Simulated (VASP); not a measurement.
# How long does r²SCAN take for HfC53?

The system is a supercell of composition HfC53. A run at the r²SCAN level (54 atoms, 3×3×3 k mesh) needed 23 min in VASP, with 1 MPI rank on an Intel Xeon Platinum 8488C (Sapphire Rapids).

Cell: 54 atoms, edges of 7.566 Å, angles of 60°, 5.67 Å³ per atom. Single points with forces and stress, run with VASP 6.6.1. Settings: a 3×3×3 k mesh; no spin polarisation.
- PBE (plane waves to 520 eV with PAW (C, Hf_pv)): 47 s on one NVIDIA H100 GPU and 1 MPI rank on an AMD EPYC 7R13 (Zen 3); gap 2.54 eV, pressure 26.8 GPa, largest force 0.159 eV/Å
- r²SCAN (plane waves to 580 eV with PAW (C, Hf_pv); also field gradients): 23 min with 1 MPI rank on an Intel Xeon Platinum 8488C (Sapphire Rapids); gap 2.86 eV, pressure 22.8 GPa, largest force 0.294 eV/Å

No cost ratio is given, since the runs differ in hardware and settings. The time of r²SCAN includes a first step with PBE, which took 7.0 min.

Each step of the r²SCAN run was launched with `mpirun -np 1 vasp_std > vasp.out`.

Times are wall-clock times, each measured once on a shared host, where other jobs can slow it. Other jobs may have used the GPU too. Gaps lie between the cell's highest filled and lowest empty level on the k mesh. Results belong to these settings; their convergence is not shown here.
